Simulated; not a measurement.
# Timings for C2H7B3FN3: r²SCAN, CCSD(T) and more

C2H7B3FN3 (SMILES C=CN1BNBNB1F) has 16 atoms, and is taken here as neutral and with spin multiplicity 1. A run at the CCSD(T)/def2-SVP level (161 basis functions) took 2.2 min, on 2 threads of an Arm Neoverse V1. Every run below took under five minutes.

Neighbour distances include: B–F 1.34 Å, C–N 1.42 Å, C–C 1.34 Å, B–N 1.42 to 1.45 Å. Single points, run with an electronic-structure code. Each one ran with 2 threads of an Arm Neoverse V1.

| Method | Basis | Energy (hartree) | Correlation energy (hartree) | Wall time | Notes |
| --- | --- | --- | --- | --- | --- |
| MP2 | def2-TZVPP (377 functions) | −418.57910 | −1.45716 | 26 s | 9 frozen orbitals |
| CCSD(T) | def2-SVP (161 functions) | −417.91823 | −1.27204 | 2.2 min | 9 frozen orbitals |

No cost ratio is given, since the runs differ in settings.

Another geometry was used too. Neighbour distances include: B–F 1.35 Å, C–N 1.40 Å, C–C 1.32 Å, B–N 1.41 to 1.43 Å. Single point, computed with an electronic-structure code. Settings: def2-SVP (161 functions); no search from other starts. r²SCAN-D4 took 4.5 s on 2 threads of an Arm Neoverse V1. Result: energy −418.82421 hartree, HOMO–LUMO gap 4.94 eV.

The CCSD(T)/def2-SVP run was launched with `dft run input.yaml --threads 2 --pin off --max-ram 5220MiB --events-out events.jsonl --progress --plain --runs-dir runs`.

Each time is the wall time of a single run on a shared host, where other jobs can slow it. The times of the program are those of a development build of December 2026. Unless noted, its times include a search for a lower state from other starts. The results hold for the settings shown, and need not be converged.
